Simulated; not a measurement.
# C2H2O2: results and run times by method

C2H2O2 has 6 atoms, and is taken here with a charge of +1 and with spin multiplicity 2. A run at the CCSD(T)/def2-TZVPP level (152 basis functions) took 2.0 min, on 2 threads of an Arm Neoverse V1. Every run below took under five minutes.

Neighbour distances: C–O 1.31 Å, C–C 1.20 Å, O–H 0.96 Å. Single points, computed with an electronic-structure code. Settings: unrestricted. Each run used 2 threads of an Arm Neoverse V1.

| Method | Basis | Energy (hartree) | Correlation energy (hartree) | Wall time | Notes |
| --- | --- | --- | --- | --- | --- |
| PBE-D4 | def2-TZVPP (152 functions) | −227.26190 | – | 8.5 s |  |
| r²SCAN-D4 | def2-TZVPP (152 functions) | −227.38565 | – | 23 s |  |
| B3LYP-D4 | def2-TZVPP (152 functions) | −227.50604 | – | 9.0 s |  |
| PBE0-D4 | def2-TZVPP (152 functions) | −227.25123 | – | 7.0 s |  |
| ωB97M-V | def2-TZVPP (152 functions) | −227.43109 | – | 29 s |  |
| B2PLYP | def2-TZVPP (152 functions) | −227.33710 | – | 30 s | 4 frozen orbitals |
| MP2 | def2-QZVPP (288 functions) | −227.08254 | −0.77903 | 43 s | 4 frozen orbitals |
| CCSD(T) | def2-TZVPP (152 functions) | −227.06728 | −0.77358 | 2.0 min | 4 frozen orbitals |

No ratio to PBE-D4/def2-TZVPP is drawn for the higher levels, because of different settings or searches for a lower state. The T1 diagnostic reaches 0.053, so coupled cluster is less dependable here than usual.

The CCSD(T)/def2-TZVPP run was launched with `dft run in.yaml --threads 2 --pin off --events-out ev --progress --plain --max-ram 4352MiB`.

Each time is the wall time of a single run on a host shared with other jobs, which makes it rough. The program was a development build of December 2026, and later builds may differ in speed. Unless noted, its times include a search for a lower state from other starts. Results belong to these settings; their convergence is not shown here.
